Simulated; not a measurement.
# C2H5ClFNSi: results and run times by method

C2H5ClFNSi (SMILES C=N[SiH](F)CCl) has 11 atoms, and is taken here as neutral and with spin multiplicity 1. A run at the CCSD(T)/def2-TZVPP level (278 basis functions) needed 4.7 min, on 4 threads of an Arm Neoverse V2. Every run below took under five minutes.

Neighbour distances include: Si–F 1.60 Å, C–Cl 1.78 Å, Si–N 1.72 Å, Si–C 1.87 Å. Single points, computed with an electronic-structure code. Hardware for each run: 4 threads of an Arm Neoverse V2.

| Method | Basis | Energy (hartree) | Correlation energy (hartree) | HOMO–LUMO gap (eV) | Dipole (D) | Wall time | Notes |
| --- | --- | --- | --- | --- | --- | --- | --- |
| PBE-D4 | def2-TZVPP (278 functions) | −983.10272 | – | 3.67 | 2.48 | 2.7 s | also forces |
| r²SCAN-D4 | def2-TZVPP (278 functions) | −983.52644 | – | 4.15 | 2.66 | 5.5 s | also forces |
| B3LYP-D4 | def2-TZVPP (278 functions) | −983.75561 | – | 5.74 | 2.66 | 6.0 s | also forces |
| PBE0-D4 | def2-TZVPP (278 functions) | −983.17761 | – | 6.20 | – | 3.7 s |  |
| ωB97X-V | def2-TZVPP (278 functions) | −983.51293 | – | 10.99 | – | 9.0 s |  |
| B2PLYP | def2-TZVPP (278 functions) | −983.28676 | – | – | – | 7.0 s | 14 frozen orbitals |
| MP2 | def2-QZVPP (518 functions) | −982.37031 | −1.16958 | – | – | 26 s | 14 frozen orbitals |
| CCSD(T) | def2-TZVPP (278 functions) | −982.34074 | −1.17308 | – | – | 4.7 min | 14 frozen orbitals |

On like hardware and at like settings, r²SCAN-D4/def2-TZVPP took about 2.0 times as long as PBE-D4/def2-TZVPP, and B3LYP-D4/def2-TZVPP about 2.2 times. No ratio to PBE-D4/def2-TZVPP is drawn for the other higher levels, since the runs differ in settings.

The CCSD(T)/def2-TZVPP run was launched with `dft run in.yaml --threads 4 --pin off --events-out ev --progress --plain --max-ram 10444MiB`.

Each time is the wall time of a single run on a shared host, where other jobs can slow it. The program was a development build of December 2026, and later builds may differ in speed. Unless noted, its times include a search for a lower state from other starts. Results belong to these settings; their convergence is not shown here.
